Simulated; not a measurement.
# Timings for C8H8O3Ru: PBE, PBE0 and more

C8H8O3Ru has 20 atoms, and is taken here with a charge of +1 and with spin multiplicity 2. A run at the PBE0-D4/def2-TZVP level (429 basis functions) took 50 s, on 4 threads of an Arm Neoverse V2. Every run below took under a minute.

Neighbour distances include: Ru–O 2.02 Å, Ru–C 1.85 to 2.31 Å, C–O 1.16 Å, C–C 1.42 to 1.50 Å. Single points, computed with an electronic-structure code. Settings: def2-TZVP (429 functions); unrestricted; no search from other starts; core potential. Each run used 4 threads of an Arm Neoverse V2.

| Method | Energy (hartree) | Wall time | Notes |
| --- | --- | --- | --- |
| PBE-D4 | −629.72873 | 23 s | started from an earlier run |
| r²SCAN-D4 | −630.06150 | 50 s | started from an earlier run |
| PBE0-D4 | −629.66908 | 50 s |  |

No ratio to PBE-D4 is drawn for r²SCAN-D4 or PBE0-D4, because of different settings or a start from an earlier run.

The PBE0-D4 run was launched with `dft run in.yaml --threads 4 --pin off --events-out ev --progress --plain --max-ram 6963MiB`.

Each time is the wall time of a single run on a shared host, where other jobs can slow it. The program was a development build of December 2026, and later builds may differ in speed. The results hold for the settings shown, and need not be converged.
